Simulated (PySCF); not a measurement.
# How long does PBE0 take for P4O3?

P4O3 has 7 atoms, and is taken here as neutral and with spin multiplicity 1. An NMR calculation at the PBE0/pcSseg-1 level (147 basis functions) finished in 17 s in PySCF, on 1 thread of an Arm Neoverse V1.

Neighbour distances: P–P 2.28 Å, P–O 1.66 to 1.69 Å. NMR calculations, computed with PySCF 2.14.0 (with in-house routines). Settings: pcSseg-1 (147 functions); density fitting. Hardware for each run: 1 thread of an Arm Neoverse V1.

| Method | HOMO–LUMO gap (eV) | Wall time | Notes |
| --- | --- | --- | --- |
| PBE0 | 5.58 | 17 s | also field gradients and fields on a grid |
| ωB97X-D | 9.08 | 17 s |  |

No ratio is drawn from the two times, since the runs differ in settings.

Times are wall-clock times, each measured once on a host shared with other jobs, which makes it rough. Results belong to these settings; their convergence is not shown here.
